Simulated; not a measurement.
# How long does r²SCAN take for LaBr2?

The system is a crystal of composition LaBr2. A relaxation of cell and atoms at the r²SCAN level (6 atoms, 9×9×3 k mesh) finished in 78 s, on 2 threads of an Intel Xeon Platinum 8375C (Ice Lake). Every run below took under ten minutes.

Starting cell: 6 atoms, space group P6_3/mmc, edges of 4.099, 4.099 and 13.900 Å, angles of 90°, 90° and 120°, 33.71 Å³ per atom. Relaxations of cell and atoms, run with an electronic-structure code. Settings: no spin polarisation.
- PBE (plane waves to 420 eV with PAW; 7×7×2 mesh): 20 s on 2 threads of an Intel Xeon 6975P-C (Granite Rapids); relaxed volume 38.10 Å³/atom, no gap
- PBEsol (plane waves to 420 eV with PAW; 12×12×4 mesh; also fields on a grid): 7.9 min on 1 thread of an Intel Xeon at 2.5 GHz (Skylake/Cascade Lake); relaxed volume 33.69 Å³/atom, no gap
- r²SCAN (plane waves to 500 eV with PAW (an earlier set); 9×9×3 mesh): 78 s on 2 threads of an Intel Xeon Platinum 8375C (Ice Lake); relaxed volume 35.36 Å³/atom, no gap

No ratio to PBE is drawn for r²SCAN, since the runs differ in hardware and settings.

The r²SCAN run was launched with `dft run input.yaml --threads 2 --pin off --max-ram 5632MiB --backend cpu --events-out ev --progress --plain --runs-dir out`.

Each time is the wall time of a single run on a shared host, where other jobs can slow it. The program was a development build of December 2026, and later builds may differ in speed. Results belong to these settings; their convergence is not shown here.
